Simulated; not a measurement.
# The cost of calculations on BSnSiH3

BSnSiH3 (SMILES B[SiH]=[Sn]) has 6 atoms, and is taken here as neutral and with spin multiplicity 3, which need not be its ground state. A run at the CCSD(T)/def2-TZVPP level (165 basis functions) finished in 3.1 min, on 2 threads of an Arm Neoverse V1. Every run below took under five minutes.

Neighbour distances: Sn–Si 2.50 Å, B–Si 1.94 Å, Si–H 1.50 Å, B–H 1.17 to 1.18 Å. Single points, computed with an electronic-structure code. Settings: unrestricted. Hardware for each run: 2 threads of an Arm Neoverse V1.
- r²SCAN-D4 (def2-SVP, 73 functions; no search from other starts; core potential): 2.6 s; energy −530.27400 hartree
- HF (STO-3G, 44 functions): 2.3 s; energy −6274.90360 hartree

No cost ratio is given, since the runs differ in settings.

Another geometry was used too. Neighbour distances: Sn–Si 2.59 Å, B–Si 1.97 Å, Si–H 1.51 Å, B–H 1.21 Å. Single point, computed with an electronic-structure code. Settings: def2-TZVPP (165 functions); unrestricted; core potential. CCSD(T) (10 frozen orbitals) took 3.1 min on 2 threads of an Arm Neoverse V1. Result: energy −529.20532 hartree, correlation energy −0.53532 hartree.

The CCSD(T)/def2-TZVPP run was launched with `dft run input.yaml --threads 2 --pin off --max-ram 4350MiB --events-out events.jsonl --progress --plain --runs-dir runs`.

Each time is the wall time of a single run on a shared host, where other jobs can slow it. The times of the program are those of a development build of December 2026. Unless noted, its times include a search for a lower state from other starts. Results belong to these settings; their convergence is not shown here.
